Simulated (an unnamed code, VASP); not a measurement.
# The cost of calculations on TaPbN3

The system is a crystal of composition TaPbN3. A relaxation of cell and atoms at the r²SCAN+rVV10 level (10 atoms, 6×6×6 k mesh) needed 38 s in the unnamed code, on 4 threads of an Arm Neoverse V1.

Starting cell: 10 atoms, space group I4/mcm, edges of 5.792 Å, angles of 122.8°, 122.8° and 85.2°, 13.10 Å³ per atom. Relaxation of cell and atoms, run with the unnamed code. Settings: plane waves to 500 eV with PAW; a 6×6×6 k mesh; no spin polarisation. r²SCAN+rVV10 took 38 s on 4 threads of an Arm Neoverse V1. Result: relaxed volume 13.13 Å³/atom, no gap.

The cell is the same as at the start above. Single point with forces and stress, run with VASP 6.6.1. Settings: plane waves to 600 eV with PAW (N, Pb_d, Ta_pv); a 6×6×6 k mesh; no spin polarisation; PBEsol with 1 MPI rank on an AMD EPYC (Zen 5). Result: no gap, pressure 0.1 GPa, largest force 0.153 eV/Å.

The r²SCAN+rVV10 run was launched with `dft run input.yaml --threads 4 --pin off --max-ram 4608MiB --backend cpu --events-out ev --progress --plain --runs-dir out`.

Times are wall-clock times, each measured once on a host shared with other jobs, which makes it rough. The unnamed code was a development build of December 2026, and later builds may differ in speed. The results hold for the settings shown, and need not be converged.
